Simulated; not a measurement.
# SrLaI4 at 3 levels of theory: results, times and hardware

The system is a crystal of composition SrLaI4. A run at the PBE0 level (12 atoms, 2×2×4 k mesh) finished in 7.2 min, on 4 threads of an AMD EPYC 9R45 (Zen 5).

Starting cell: 12 atoms, space group C2/c, edges of 9.020, 9.020 and 7.423 Å, angles of 108.6°, 108.6° and 110.8°, 38.87 Å³ per atom. Relaxations of cell and atoms, run with an electronic-structure code. Settings: no spin polarisation.

| Method | Basis | k mesh | Relaxed volume (Å³/atom) | Gap (eV) | Wall time | Hardware |
| --- | --- | --- | --- | --- | --- | --- |
| PBE | PAW, 420 eV | 4×4×6 | 40.35 | none | 12 min | 1 thread, Intel Xeon Platinum 8259CL (Cascade Lake) |
| r²SCAN | PAW (an earlier set), 500 eV | 4×4×4 | 40.09 | none | 85 s | 4 threads, AMD EPYC 9R45 (Zen 5) |

No cost ratio is given, since the runs differ in hardware and settings.

Another cell: 12 atoms, space group C2/c, edges of 9.122, 9.122 and 7.524 Å, angles of 108.8°, 108.8° and 110.9°, 40.09 Å³ per atom. Single point with forces, stress, DOS, Bader charges, populations and fields on a grid, run with an electronic-structure code. Settings: plane waves to 420 eV with PAW (an earlier set); a 2×2×4 k mesh; no spin polarisation. PBE0 took 7.2 min on 4 threads of an AMD EPYC 9R45 (Zen 5). Result: no gap, pressure −0.3 GPa, largest force 0.099 eV/Å.

The PBE0 run was launched with `dft run input.yaml --threads 4 --pin off --max-ram 10240MiB --backend cpu --events-out ev --progress --plain --runs-dir out`.

Times are wall-clock times, each measured once on a host shared with other jobs, which makes it rough. The program was a development build of December 2026, and later builds may differ in speed. Results belong to these settings; their convergence is not shown here.
